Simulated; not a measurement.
# What r²SCAN and CCSD(T) cost for BGeH5Te

BGeH5Te (SMILES B[Te][GeH3]) has 8 atoms, and is taken here as neutral and with spin multiplicity 1. A run at the CCSD(T)/def2-TZVP level (159 basis functions) finished in 60 s, on 2 threads of an Intel Xeon at 2.7 GHz.

Neighbour distances: Ge–Te 2.60 Å, B–Te 2.12 Å, Ge–H 1.55 Å, B–H 1.21 Å. Single points, run with an electronic-structure code. Settings: core potential. Hardware for each run: 2 threads of an Intel Xeon at 2.7 GHz.
- PBE0 (def2-TZVPD, 195 functions; also forces): 9.6 s; energy −2372.60638 hartree, HOMO–LUMO gap 5.33 eV, dipole 0.98 D
- CCSD(T) (def2-TZVP, 159 functions; 14 frozen orbitals): 60 s; energy −2370.83373 hartree, correlation energy −0.84981 hartree

No ratio is drawn from the two times, since the runs differ in settings.

Another geometry was used too. Neighbour distances: Ge–Te 2.52 Å, B–Te 2.09 Å, Ge–H 1.50 Å, B–H 1.17 Å. Single point, computed with an electronic-structure code. Settings: def2-SVP (97 functions); no search from other starts; core potential. r²SCAN-D4 took 1.5 s on 2 threads of an Intel Xeon at 2.7 GHz. Result: energy −2372.67226 hartree.

The CCSD(T)/def2-TZVP run was launched with `dft run input.yaml --threads 2 --pin off --max-ram 4350MiB --events-out events.jsonl --progress --plain --runs-dir runs`.

Times are wall-clock times, each measured once on a shared host, where other jobs can slow it. The program was a development build of December 2026, and later builds may differ in speed. Unless noted, its times include a search for a lower state from other starts. The results hold for the settings shown, and need not be converged.
